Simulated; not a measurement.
# SnSi7 at 2 levels of theory: results, times and hardware

The system is a periodic cell of composition SnSi7. A run at the HSE06 level (64 atoms, 1×1×1 k mesh) finished in 4.7 min, on one NVIDIA H100 GPU and 2 threads of an AMD EPYC 7R13 (Zen 3). Every run below took under five minutes.

Cell: 64 atoms, space group P1, edges of 11.129 Å, angles of 90°, 21.53 Å³ per atom. Single point with forces, populations and analysis of states, run with an electronic-structure code. Settings: plane waves to 420 eV with PAW; a 1×1×1 k mesh; no spin polarisation. HSE06 took 4.7 min on one NVIDIA H100 GPU and 2 threads of an AMD EPYC 7R13 (Zen 3). Result: gap 1.03 eV, largest force 0.210 eV/Å.

Starting cell: 64 atoms, space group P1, edges of 11.131 Å, angles of 90°, 21.55 Å³ per atom. Relaxation of the atoms and part of the cell, run with an electronic-structure code. Further output: populations. Settings: plane waves to 420 eV with PAW; a 1×1×1 shifted k mesh; no spin polarisation; symmetry off. PBEsol took 78 s on one NVIDIA H100 GPU and 2 threads of an AMD EPYC 7R13 (Zen 3). Result: relaxed volume 21.53 Å³/atom, gap 0.85 eV.

A busy host probably lengthened the run of PBEsol.

The HSE06 run was launched with `dft run in.yaml --threads 2 --pin off --max-ram 30400MiB --runs-dir r --events-out ev --progress --plain --backend cuda --devices 0, --max-vram 18GiB`.

Each time is the wall time of a single run on a shared host, where other jobs can slow it. Other jobs may have used the GPU too. The program was a development build of December 2026, and later builds may differ in speed. Gaps are read on the k mesh, which can miss the band edges. The results hold for the settings shown, and need not be converged.
